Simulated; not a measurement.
# Timings for C6H7CuO3: PBE, PBE0 and more

C6H7CuO3 has 17 atoms, and is taken here as neutral and with spin multiplicity 3, which need not be its ground state. A run at the PBE0-D4/def2-TZVP level (366 basis functions) finished in 3.8 min, on 4 threads of an Arm Neoverse V2. Every run below took under five minutes.

Neighbour distances include: Cu–O 1.93 Å, Cu–C 1.77 Å, C–O 1.15 to 1.27 Å, C–C 1.41 to 1.51 Å. Single points, run with an electronic-structure code. Settings: def2-TZVP (366 functions); unrestricted; no search from other starts. Each one ran with 4 threads of an Arm Neoverse V2.
- PBE-D4 (started from an earlier run): 36 s; energy −2098.44108 hartree
- r²SCAN-D4 (started from an earlier run): 84 s; energy −2098.94882 hartree
- PBE0-D4: 3.8 min; energy −2098.41872 hartree

No ratio to PBE-D4 is drawn for r²SCAN-D4 or PBE0-D4, because of different settings or a start from an earlier run.

The PBE0-D4 run was launched with `dft run in.yaml --threads 4 --pin off --events-out ev --progress --plain --max-ram 6963MiB`.

Each time is the wall time of a single run on a host shared with other jobs, which makes it rough. The program was a development build of December 2026, and later builds may differ in speed. The results hold for the settings shown, and need not be converged.
